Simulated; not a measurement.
# The cost of calculations on Ca15MgO16

The system is a periodic cell of composition Ca15MgO16. A run at the HSE06 level (64 atoms, 1×1×1 k mesh) finished in 3.6 min, on 7 threads of an Arm Neoverse V2. Every run below took under five minutes.

Cell: 64 atoms, space group Cmmm, edges of 9.478 Å, angles of 90°, 13.30 Å³ per atom. Single point with forces, populations and analysis of states, computed with an electronic-structure code. Settings: plane waves to 420 eV with PAW; a 1×1×1 k mesh; no spin polarisation. HSE06 took 3.6 min on 7 threads of an Arm Neoverse V2. Result: gap 5.37 eV, largest force 0.096 eV/Å.

Starting cell: 64 atoms, edges of 9.469 Å, angles of 90°, 13.26 Å³ per atom. Relaxation of the atoms and part of the cell, run with an electronic-structure code. Further output: populations. Settings: plane waves to 420 eV with PAW; a 1×1×1 shifted k mesh; no spin polarisation; symmetry off. PBEsol took 71 s on 7 threads of an Arm Neoverse V2. Result: relaxed volume 13.30 Å³/atom, gap 4.36 eV.

Each time is the wall time of a single run on a host shared with other jobs, which makes it rough. The program was a development build of December 2026, and later builds may differ in speed. Gaps are read on the k mesh, which can miss the band edges. The results hold for the settings shown, and need not be converged.
